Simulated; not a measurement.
What PBE and r²SCAN cost for MoBi2O6

The system is a periodic cell of composition MoBi2O6. A run at the r²SCAN level (36 atoms, 6×2×6 k mesh) took 11 min, on 8 threads of an Intel Xeon Platinum 8259CL (Cascade Lake).

Cell: 36 atoms, space group Pca2_1, edges of 5.677, 16.504 and 5.705 Å, angles of 90°, 14.85 Å³ per atom. Single points, run with an electronic-structure code. Settings: a 6×2×6 k mesh; no spin polarisation. Hardware for each run: 8 threads of an Intel Xeon Platinum 8259CL (Cascade Lake).

Method  Basis        Gap (eV)  Pressure (GPa)  Largest force (eV/Å)  Wall time  Notes
PBE     PAW, 420 eV  2.36      –               –                     95 s       started from an earlier run; also analysis of states
r²SCAN  PAW, 500 eV  2.63      −4.6            0.365                 11 min     also forces, stress, bands on a path, DOS, populations and fields on a grid

No cost ratio is given, since the runs differ in settings.

The r²SCAN run was launched with:
    dft run input.yaml --threads 8 --pin off --max-ram 22528MiB --backend cpu --events-out ev --progress --plain --runs-dir out

Times are wall-clock times, each measured once on a shared host, where other jobs can slow it. The times of the program are those of a development build of December 2026. Gaps are read on the k mesh, which can miss the band edges. The results hold for the settings shown, and need not be converged.
